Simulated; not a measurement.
Timings for Sr5O6: PBE, PBE0 and more

Sr5O6 has 11 atoms, and is taken here as neutral and with spin multiplicity 5, which need not be its ground state. A run at the PBE0-D4/def2-TZVP level (351 basis functions) needed 3.0 min, on 4 threads of an Arm Neoverse V1, building on an earlier run. Every run below took under five minutes.

Neighbour distances: Sr–Sr 3.47 to 4.39 Å, Sr–O 2.28 to 2.77 Å, O–O 1.36 Å. Single points, run with an electronic-structure code. Settings: def2-TZVP (351 functions); unrestricted; no search from other starts; core potential; started from an earlier run. Each one ran with 4 threads of an Arm Neoverse V1.

Method     Energy (hartree)  Wall time
PBE-D4     −604.99246        29 s
revPBE-D4  −605.43435        28 s
r²SCAN-D4  −605.29919        2.0 min
LC-ωPBE    −605.22235        83 s
PBE0-D4    −604.89884        3.0 min

No ratio to PBE-D4 is drawn for r²SCAN-D4, LC-ωPBE or PBE0-D4, because of a start from an earlier run.

The PBE0-D4 run was launched with:
    dft run in.yaml --threads 4 --pin off --events-out ev --progress --plain --max-ram 6963MiB

Each time is the wall time of a single run on a shared host, where other jobs can slow it. The program was a development build of December 2026, and later builds may differ in speed. Results belong to these settings; their convergence is not shown here.
